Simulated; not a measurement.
# La3HO5 at 3 levels of theory: results, times and hardware

La3HO5 has 9 atoms, and is taken here with a charge of +1 and with spin multiplicity 2. A run at the PBE0-D4/def2-TZVP level (281 basis functions) needed 36 s, on 4 threads of an Intel Xeon Platinum 8175M (Skylake). Every run below took under a minute.

Neighbour distances: La–La 3.49 to 3.56 Å, La–O 2.15 to 2.49 Å, O–O 1.51 Å, La–H 2.26 Å. Single points, computed with an electronic-structure code. Settings: def2-TZVP (281 functions); unrestricted; no search from other starts; core potential. Hardware for each run: 4 threads of an Intel Xeon Platinum 8175M (Skylake).

| Method | Energy (hartree) | Wall time | Notes |
| --- | --- | --- | --- |
| PBE-D4 | −471.45072 | 18 s | started from an earlier run |
| HF | −468.58081 | 31 s | started from an earlier run |
| PBE0-D4 | −471.33081 | 36 s |  |

No ratio to PBE-D4 is drawn for PBE0-D4, since the runs differ in settings.

The PBE0-D4 run was launched with `dft run in.yaml --threads 4 --pin off --events-out ev --progress --plain --max-ram 4787MiB`.

Times are wall-clock times, each measured once on a host shared with other jobs, which makes it rough. The program was a development build of December 2026, and later builds may differ in speed. Results belong to these settings; their convergence is not shown here.
